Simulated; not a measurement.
What HF and r²SCAN cost for GaSi2H3Cl

GaSi2H3Cl has 7 atoms, and is taken here as neutral and with spin multiplicity 2. A run at the r²SCAN-D4/def2-SVP level (101 basis functions) finished in 6.0 s, on 2 threads of an Intel Xeon Platinum 8259CL (Cascade Lake).

Neighbour distances: Ga–Cl 2.17 Å, Ga–Si 2.58 to 2.86 Å, Si–Si 2.30 Å, Si–H 1.52 Å. No bond of normal length joins GaSi2HCl, H and H, which come within 0.85 Å. Single points, computed with an electronic-structure code. Settings: unrestricted. Hardware for each run: 2 threads of an Intel Xeon Platinum 8259CL (Cascade Lake).

Method     Basis                     Energy (hartree)  Wall time  Notes
r²SCAN-D4  def2-SVP (101 functions)  −2965.09494       6.0 s      no search from other starts
HF         STO-3G (48 functions)     −2928.37844       23 s

No ratio is drawn from the two times, since the runs differ in settings. ⟨S²⟩ of the unrestricted determinant reaches 1.81, against 0.75 for a pure spin state.

The r²SCAN-D4/def2-SVP run was launched with:
    dft run input.yaml --threads 2 --pin off --max-ram 4350MiB --events-out events.jsonl --progress --plain --runs-dir runs

Each time is the wall time of a single run on a host shared with other jobs, which makes it rough. The program was a development build of December 2026, and later builds may differ in speed. Unless noted, its times include a search for a lower state from other starts. Results belong to these settings; their convergence is not shown here.
